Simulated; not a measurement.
# C3H10O3Ti at 10 levels of theory: results, times and hardware

C3H10O3Ti has 17 atoms, and is taken here as neutral and with spin multiplicity 1. A run at the CCSD(T)/def2-SVP level (165 basis functions) finished in 92 s, on 4 threads of an Arm Neoverse V1, building on an earlier run. Every run below took under five minutes.

Neighbour distances: Ti–O 1.76 Å, C–O 1.38 Å, Ti–H 1.69 Å, C–H 1.10 to 1.11 Å. Single points, computed with an electronic-structure code. Settings: no search from other starts. Hardware for each run: 4 threads of an Arm Neoverse V1.

| Method | Basis | Energy (hartree) | Correlation energy (hartree) | HOMO–LUMO gap (eV) | Dipole (D) | Wall time | Notes |
| --- | --- | --- | --- | --- | --- | --- | --- |
| PBE-D4 | def2-TZVP (291 functions) | −1195.13453 | – | 4.47 | – | 3.7 s | started from an earlier run |
| r²SCAN-D4 | def2-TZVP (291 functions) | −1195.53417 | – | 4.95 | 2.88 | 9.0 s | started from an earlier run; also forces |
| HF | 6-31G (101 functions) | −1192.33414 | – | 13.70 | – | 0.85 s |  |
| CAM-B3LYP-D4 | def2-TZVP (291 functions) | −1195.63920 | – | 9.67 | – | 7.0 s | started from an earlier run |
| LC-ωPBE | def2-TZVP (291 functions) | −1195.34270 | – | 12.21 | – | 5.0 s | started from an earlier run |
| PBE0-D4 | def2-TZVP (291 functions) | −1195.14953 | – | 7.02 | – | 6.0 s | started from an earlier run |
| PBE-QIDH | def2-TZVP (291 functions) | −1194.95023 | – | – | – | 13 s | 11 frozen orbitals; started from an earlier run |
| MP2 | def2-TZVP (291 functions) | −1194.27480 | −1.60986 | – | – | 7.5 s | 11 frozen orbitals; started from an earlier run |
| RPA@PBE | def2-TZVP (291 functions) | −1195.07923 | −2.55493 | – | – | 11 s | 11 frozen orbitals; started from an earlier run |
| CCSD(T) | def2-SVP (165 functions) | −1193.55719 | −1.41011 | – | – | 92 s | 11 frozen orbitals; started from an earlier run |

No ratio to PBE-D4/def2-TZVP is drawn for the higher levels, because of different settings or a start from an earlier run.

Another geometry was used too. Neighbour distances: Ti–O 1.76 Å, C–O 1.38 Å, Ti–H 1.69 Å, C–H 1.10 Å. Single points, computed with an electronic-structure code. Settings: def2-TZVPP.

| Method | Energy (hartree) | Dipole (D) | Wall time | Hardware | Notes |
| --- | --- | --- | --- | --- | --- |
| PBE-D4 | −1195.14032 | 2.92 | 2.9 s | 8 threads, AMD EPYC 9R14 (Zen 4) | also forces |
| CCSD(T) | −1194.46866 | – | 17 s | 1 × NVIDIA H100 + 4 threads, AMD EPYC 7R13 (Zen 3) |  |

No ratio is drawn from the two times, since the runs differ in hardware and settings.

The CCSD(T)/def2-SVP run was launched with `dft run in.yaml --threads 4 --pin off --events-out ev --progress --plain --max-ram 4787MiB`.

Times are wall-clock times, each measured once on a host shared with other jobs, which makes it rough. Other jobs may have used the GPU too. The times of the program are those of a development build of December 2026. Unless noted, its times include a search for a lower state from other starts. The results hold for the settings shown, and need not be converged.
